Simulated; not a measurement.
# The cost of calculations on ZrTi

The system is a crystal of composition ZrTi. A relaxation of cell and atoms at the r²SCAN level (4 atoms, 10×10×10 k mesh) finished in 1.8 min, on 1 thread of an Intel Xeon at 2.5 GHz (Skylake/Cascade Lake). Every run below took under five minutes.

Starting cell: 4 atoms, space group Pm-3m, edges of 4.832 Å, angles of 60°, 19.95 Å³ per atom. Relaxation of cell and atoms, computed with an electronic-structure code. Further output: fields on a grid. Settings: plane waves to 500 eV with PAW; a 10×10×10 k mesh; no spin polarisation. r²SCAN took 1.8 min on 1 thread of an Intel Xeon at 2.5 GHz (Skylake/Cascade Lake). Result: relaxed volume 20.04 Å³/atom, no gap.

Starting cell: 4 atoms, space group Pm-3m, edges of 4.760 Å, angles of 60°, 19.06 Å³ per atom. Relaxation of cell and atoms, computed with an electronic-structure code. Settings: plane waves to 420 eV with PAW; a 12×12×12 k mesh; no spin polarisation. PBEsol took 31 s on 1 thread of an Arm Neoverse V2. Result: relaxed volume 19.13 Å³/atom, no gap.

The r²SCAN run was launched with `dft run input.yaml --threads 1 --pin off --max-ram 2560MiB --backend cpu --events-out ev --progress --plain --runs-dir out`.

Each time is the wall time of a single run on a host shared with other jobs, which makes it rough. The program was a development build of December 2026, and later builds may differ in speed. The results hold for the settings shown, and need not be converged.
